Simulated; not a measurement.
What PBE and CCSD(T) cost for Li4Te2

Li4Te2 has 6 atoms, and is taken here with a charge of +1 and with spin multiplicity 2. A run at the CCSD(T)/def2-SVP level (88 basis functions) took 8.0 s, on 4 threads of an AMD EPYC 9B45 (Zen 5), building on an earlier run. Every run below took under ten seconds.

Neighbour distances: Li–Te 2.54 to 2.73 Å. Single points, computed with an electronic-structure code. Settings: unrestricted; no search from other starts; core potential; started from an earlier run. Each one ran with 4 threads of an AMD EPYC 9B45 (Zen 5).

Method     Basis                      Energy (hartree)  Correlation energy (hartree)  Wall time  Notes
PBE-D4     def2-TZVP (156 functions)  −566.05873        –                             1.0 s
revPBE-D4  def2-TZVP (156 functions)  −566.25414        –                             1.0 s
r²SCAN-D4  def2-TZVP (156 functions)  −566.36104        –                             1.9 s
BHLYP-D4   def2-TZVP (156 functions)  −566.06288        –                             1.9 s
HSE06-D4   def2-TZVP (156 functions)  −566.11095        –                             1.6 s
LC-ωPBE    def2-TZVP (156 functions)  −566.17065        –                             2.0 s
PBE-QIDH   def2-TZVP (156 functions)  −565.80150        –                             2.2 s      8 frozen orbitals
MP2        def2-TZVP (156 functions)  −564.93349        −1.05568                      1.2 s      8 frozen orbitals
RPA@PBE    def2-TZVP (156 functions)  −565.29446        −1.45373                      2.2 s      8 frozen orbitals
CCSD(T)    def2-SVP (88 functions)    −564.12102        −0.27739                      8.0 s      8 frozen orbitals

No ratio to PBE-D4/def2-TZVP is drawn for the higher levels, because of different settings or a start from an earlier run.

The CCSD(T)/def2-SVP run was launched with:
    dft run in.yaml --threads 4 --pin off --events-out ev --progress --plain --max-ram 3916MiB

Times are wall-clock times, each measured once on a shared host, where other jobs can slow it. The program was a development build of December 2026, and later builds may differ in speed. The results hold for the settings shown, and need not be converged.
